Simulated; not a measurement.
CuSi17N24 at 3 levels of theory: results, times and hardware

The system is a supercell of composition CuSi17N24 with a charge of −2 per cell. A run at the HSE06 level (42 atoms, 1×1×1 shifted k mesh) finished in 91 s, on 8 threads of an Arm Neoverse V2, building on an earlier run. Every run below took under five minutes.

Cell: 42 atoms, edges of 7.663, 7.663 and 8.778 Å, angles of 90°, 90° and 120°, 10.63 Å³ per atom. Single points with forces, run with an electronic-structure code. Settings: a 1×1×1 shifted k mesh; spin-polarised; total moment held. Each run used 8 threads of an Arm Neoverse V2.

Method  Basis                         Gap (eV)  Largest force (eV/Å)  Net moment (μB)  Wall time  Notes
PBE     PAW (an earlier set), 420 eV  0.29      0.013                 1.00             2.3 s      started from an earlier run
r²SCAN  PAW (an earlier set), 500 eV  0.74      0.254                 1.00             12 s
HSE06   PAW (an earlier set), 420 eV  2.86      0.326                 1.00             91 s       started from an earlier run; also populations, field gradients and analysis of states

No ratio to PBE is drawn for r²SCAN or HSE06, since the runs differ in settings. From PBE to HSE06 the gap goes from 0.29 to 2.86 eV.

The HSE06 run was launched with:
    dft run input.yaml --threads 8 --pin off --max-ram 18841MiB --backend cpu --events-out ev --progress --plain --runs-dir out

Each time is the wall time of a single run on a host shared with other jobs, which makes it rough. The times of the program are those of a development build of December 2026. With spin, its times can include a search for a lower state. Gaps lie between the cell's highest filled and lowest empty level on the k mesh. The 1×1×1 mesh is coarse, and a denser one would cost more. The results hold for the settings shown, and need not be converged.
